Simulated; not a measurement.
# What PBE and CCSD(T) cost for C2H3BO

C2H3BO has 7 atoms, and is taken here as neutral and with spin multiplicity 1. A run at the CCSD(T)/def2-TZVPP level (166 basis functions) finished in 56 s, on 2 threads of an Intel Xeon at 2.5 GHz.

Neighbour distances: C–O 1.28 to 1.29 Å, B–C 1.32 Å, C–H 1.08 Å, B–H 1.17 Å. Single points, run with an electronic-structure code. Settings: def2-TZVPP (166 functions). Each one ran with 2 threads of an Intel Xeon at 2.5 GHz.

| Method | Energy (hartree) | Correlation energy (hartree) | HOMO–LUMO gap (eV) | Wall time | Notes |
| --- | --- | --- | --- | --- | --- |
| PBE-D4 | −177.76128 | – | – | 4.5 s |  |
| r²SCAN-D4 | −177.86928 | – | – | 6.0 s |  |
| B3LYP-D4 | −177.98702 | – | – | 5.0 s |  |
| PBE0-D4 | −177.75518 | – | 3.14 | 4.8 s |  |
| ωB97M-V | −177.89084 | – | – | 12 s |  |
| CCSD(T) | −177.59405 | −0.71955 | – | 56 s | 4 frozen orbitals |

At the same numerical settings on the same kind of machine, r²SCAN-D4 took about 1.3 times as long as PBE-D4, ωB97M-V about 2.7 times and CCSD(T) about 12 times.

The CCSD(T) run was launched with `dft run in.yaml --threads 2 --pin off --events-out ev --progress --plain --max-ram 4352MiB`.

Each time is the wall time of a single run on a shared host, where other jobs can slow it. The program was a development build of December 2026, and later builds may differ in speed. Unless noted, its times include a search for a lower state from other starts. Results belong to these settings; their convergence is not shown here.
